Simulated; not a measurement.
# Timings for CH5BO: r²SCAN and PBE0

CH5BO (SMILES CBO) has 8 atoms, and is taken here as neutral and with spin multiplicity 3, which need not be its ground state. A run at the PBE0/def2-TZVPD level (159 basis functions) needed 13 s, on 2 threads of an AMD EPYC (Zen 3). Every run below took under a minute.

Neighbour distances include: B–O 1.36 Å, B–C 1.56 Å, O–H 0.96 Å, C–H 1.09 to 1.10 Å. Single point, run with an electronic-structure code. Settings: def2-TZVPD (159 functions); unrestricted. PBE0 took 13 s on 2 threads of an AMD EPYC (Zen 3). Result: energy −140.89959 hartree.

Another geometry was used too. Neighbour distances include: B–O 1.33 Å, B–C 1.58 Å, O–H 0.96 Å, C–H 1.09 Å. Single point, computed with an electronic-structure code. Settings: def2-SVP (67 functions); unrestricted; no search from other starts. r²SCAN-D4 took 3.3 s on 2 threads of an AMD EPYC (Zen 3). Result: energy −140.82412 hartree.

The PBE0/def2-TZVPD run was launched with `dft run input.yaml --threads 2 --pin off --max-ram 4350MiB --events-out events.jsonl --progress --plain --runs-dir runs`.

Times are wall-clock times, each measured once on a host shared with other jobs, which makes it rough. The program was a development build of December 2026, and later builds may differ in speed. Unless noted, its times include a search for a lower state from other starts. Results belong to these settings; their convergence is not shown here.
